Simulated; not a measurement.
# What r²SCAN and CCSD(T) cost for C4H6Be

C4H6Be (SMILES [Be]1[CH]=CC[CH2]1) has 11 atoms, and is taken here as neutral and with spin multiplicity 1. A run at the CCSD(T)/def2-SVP level (95 basis functions) took 3.3 s, on 2 threads of an Intel Xeon 6975P-C (Granite Rapids). Every run below took under ten seconds.

Neighbour distances: C–C 1.35 to 1.57 Å, Be–C 1.63 to 1.67 Å, C–H 1.08 to 1.10 Å. Single points, computed with an electronic-structure code. Each one ran with 2 threads of an Intel Xeon 6975P-C (Granite Rapids).
- PBE0 (def2-TZVPD, 224 functions; also forces): 3.3 s; energy −170.56782 hartree, HOMO–LUMO gap 6.66 eV, dipole 0.44 D
- MP2 (def2-TZVPP, 227 functions; 4 frozen orbitals): 2.5 s; energy −170.33614 hartree, correlation energy −0.72837 hartree
- CCSD(T) (def2-SVP, 95 functions; 4 frozen orbitals): 3.3 s; energy −170.05563 hartree, correlation energy −0.63896 hartree

No ratio to PBE0/def2-TZVPD is drawn for MP2/def2-TZVPP or CCSD(T)/def2-SVP, since the runs differ in settings.

Another geometry was used too. Neighbour distances: C–C 1.34 to 1.54 Å, Be–C 1.65 to 1.69 Å, C–H 1.08 to 1.10 Å. Single point, run with an electronic-structure code. Settings: def2-SVP (95 functions); no search from other starts. r²SCAN-D4 took 0.86 s on 2 threads of an Intel Xeon 6975P-C (Granite Rapids). Result: energy −170.48663 hartree.

The CCSD(T)/def2-SVP run was launched with `dft run input.yaml --threads 2 --pin off --max-ram 4350MiB --events-out events.jsonl --progress --plain --runs-dir runs`.

Each time is the wall time of a single run on a host shared with other jobs, which makes it rough. The program was a development build of December 2026, and later builds may differ in speed. Unless noted, its times include a search for a lower state from other starts. Results belong to these settings; their convergence is not shown here.
